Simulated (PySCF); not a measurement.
# How long does ωB97X take for C3H2O2?

C3H2O2 (SMILES [CH]=[C+]C(=O)O) has 7 atoms, and is taken here with a charge of +1 and with spin multiplicity 2. A run at the ωB97X-D3(BJ)/ma-def2-TZVP level (187 basis functions) needed 18 s in PySCF, on 1 thread of an Intel Xeon Platinum 8259CL (Cascade Lake).

Neighbour distances: C–O 1.24 to 1.27 Å, C–C 1.23 to 1.42 Å, O–H 0.98 Å, C–H 1.09 Å. Single points, run with PySCF 2.14.0 (with in-house routines). Settings: unrestricted; density fitting.

| Method | Basis | Energy (hartree) | Wall time | Hardware | Notes |
| --- | --- | --- | --- | --- | --- |
| OPBE | 6-311++G(2d,2p) (155 functions) | −265.49039 | 14 s | 1 thread, Arm Neoverse V1 |  |
| M06 | 6-31G (49 functions) | −265.27032 | 2.1 s | 1 thread, Arm Neoverse V1 |  |
| ωB97X-D3(BJ) | ma-def2-TZVP (187 functions) | −265.78414 | 18 s | 1 thread, Intel Xeon Platinum 8259CL (Cascade Lake) | continuum solvent, acetonitrile |

No ratio to OPBE/6-311++G(2d,2p) is drawn for M06/6-31G or ωB97X-D3(BJ)/ma-def2-TZVP, since the runs differ in hardware or settings.

Times are wall-clock times, each measured once on a shared host, where other jobs can slow it. The results hold for the settings shown, and need not be converged.
